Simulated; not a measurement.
# How long does CCSD(T) take for C2H2FSi?

C2H2FSi has 6 atoms, and is taken here with a charge of +1 and with spin multiplicity 1. A run at the CCSD(T)/def2-TZVPP level (163 basis functions) needed 23 s, on 2 threads of an Arm Neoverse V2. Every run below took under a minute.

Neighbour distances: Si–C 1.79 Å, C–F 1.30 Å, C–C 1.35 Å, C–H 1.09 Å. Single points, run with an electronic-structure code. Settings: def2-TZVPP (163 functions). Each run used 2 threads of an Arm Neoverse V2.

| Method | Energy (hartree) | Correlation energy (hartree) | HOMO–LUMO gap (eV) | Wall time | Notes |
| --- | --- | --- | --- | --- | --- |
| PBE-D4 | −466.12320 | – | – | 1.4 s |  |
| r²SCAN-D4 | −466.33947 | – | – | 2.9 s |  |
| B3LYP-D4 | −466.48955 | – | – | 1.9 s |  |
| PBE0-D4 | −466.14857 | – | 5.18 | 1.9 s |  |
| ωB97M-V | −466.39336 | – | – | 6.0 s |  |
| CCSD(T) | −465.69061 | −0.67694 | – | 23 s | 8 frozen orbitals |

At the same numerical settings on the same kind of machine, r²SCAN-D4 took about 2.1 times as long as PBE-D4, ωB97M-V about 4.3 times and CCSD(T) about 16 times.

The CCSD(T) run was launched with `dft run in.yaml --threads 2 --pin off --events-out ev --progress --plain --max-ram 4352MiB`.

Each time is the wall time of a single run on a host shared with other jobs, which makes it rough. The times of the program are those of a development build of December 2026. Unless noted, its times include a search for a lower state from other starts. The results hold for the settings shown, and need not be converged.
